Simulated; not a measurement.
BSi2H5: results and run times by method

BSi2H5 (SMILES B[SiH]=[SiH2]) has 8 atoms, and is taken here as neutral and with spin multiplicity 1. A run at the CCSD(T)/def2-TZVPP level (185 basis functions) finished in 26 s, on 2 threads of an Arm Neoverse V2. Every run below took under a minute.

Neighbour distances: Si–Si 2.16 Å, B–Si 1.94 Å, Si–H 1.48 Å, B–H 1.19 to 1.20 Å. Single points, computed with an electronic-structure code. Settings: def2-TZVPP (185 functions). Each run used 2 threads of an Arm Neoverse V2.

Method     Energy (hartree)  Correlation energy (hartree)  HOMO–LUMO gap (eV)  Wall time  Notes
PBE-D4     −606.43461        –                             –                   2.0 s
r²SCAN-D4  −606.70375        –                             –                   4.0 s
B3LYP-D4   −606.84033        –                             –                   2.9 s
PBE0-D4    −606.49597        –                             3.42                2.8 s
ωB97M-V    −606.69944        –                             –                   9.0 s
CCSD(T)    −605.80514        −0.41238                      –                   26 s       11 frozen orbitals

On like hardware and at like settings, r²SCAN-D4 took about 2.0 times as long as PBE-D4, ωB97M-V about 4.5 times and CCSD(T) about 13 times.

The CCSD(T) run was launched with:
    dft run in.yaml --threads 2 --pin off --events-out ev --progress --plain --max-ram 4352MiB

Each time is the wall time of a single run on a shared host, where other jobs can slow it. The program was a development build of December 2026, and later builds may differ in speed. Unless noted, its times include a search for a lower state from other starts. The results hold for the settings shown, and need not be converged.
